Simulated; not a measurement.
# Sn2H4: results and run times by method

Sn2H4 has 6 atoms, and is taken here with a charge of +1 and with spin multiplicity 2. A run at the CCSD(T)/def2-TZVPP level (156 basis functions) needed 1.9 min, on 4 threads of an Arm Neoverse V2, building on an earlier run.

Neighbour distances: Sn–H 1.72 to 1.99 Å. Single points, computed with an electronic-structure code. Settings: unrestricted; no search from other starts; core potential; started from an earlier run. Each one ran with 4 threads of an Arm Neoverse V2.

| Method | Basis | Energy (hartree) | Correlation energy (hartree) | Wall time | Notes |
| --- | --- | --- | --- | --- | --- |
| PBE-D4 | def2-TZVP (124 functions) | −430.66437 | – | 1.5 s | also forces |
| r²SCAN-D4 | def2-TZVP (124 functions) | −430.82920 | – | 3.4 s |  |
| LC-ωPBE | def2-TZVP (124 functions) | −430.72834 | – | 2.4 s |  |
| PBE0-D4 | def2-TZVP (124 functions) | −430.68162 | – | 2.2 s |  |
| ωB97M-V | def2-TZVP (124 functions) | −430.55620 | – | 6.5 s |  |
| CCSD(T) | def2-TZVPP (156 functions) | −429.37860 | −0.64226 | 1.9 min | 8 frozen orbitals |

No ratio to PBE-D4/def2-TZVP is drawn for the higher levels, since the runs differ in settings.

The CCSD(T)/def2-TZVPP run was launched with `dft run in.yaml --threads 4 --pin off --events-out ev --progress --plain --max-ram 3916MiB`.

Times are wall-clock times, each measured once on a host shared with other jobs, which makes it rough. The program was a development build of December 2026, and later builds may differ in speed. Results belong to these settings; their convergence is not shown here.
